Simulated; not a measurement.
# How long does HSE06 take for MgGa15N16H?

The system is a supercell of composition MgGa15N16H. A run at the HSE06 level (33 atoms, 1×1×1 shifted k mesh) needed 16 s, on one NVIDIA H100 GPU and 2 threads of an AMD EPYC 7R13 (Zen 3), building on an earlier run. Every run below took under a minute.

Cell: 33 atoms, edges of 6.437, 6.437 and 10.487 Å, angles of 90°, 90° and 120°, 11.40 Å³ per atom. Single points with forces, computed with an electronic-structure code. Settings: a 1×1×1 shifted k mesh; no spin polarisation. Hardware for each run: one NVIDIA H100 GPU and 2 threads of an AMD EPYC 7R13 (Zen 3).

| Method | Basis | Gap (eV) | Largest force (eV/Å) | Wall time | Notes |
| --- | --- | --- | --- | --- | --- |
| PBE | PAW (an earlier set), 550 eV | 4.38 | 0.014 | 7.6 s |  |
| r²SCAN | PAW (an earlier set), 500 eV | 4.88 | 0.387 | 5.3 s |  |
| HSE06 | PAW (an earlier set), 420 eV | 5.88 | 0.398 | 16 s | started from an earlier run; also populations and analysis of states |

No ratio to PBE is drawn for r²SCAN or HSE06, since the runs differ in settings. At one k point in this cell, the results of HSE06 may be off.

Times are wall-clock times, each measured once on a shared host, where other jobs can slow it. Other jobs may have used the GPU too. The program was a development build of December 2026, and later builds may differ in speed. Gaps lie between the cell's highest filled and lowest empty level on the k mesh. The 1×1×1 mesh is coarse, and a denser one would cost more. The results hold for the settings shown, and need not be converged.
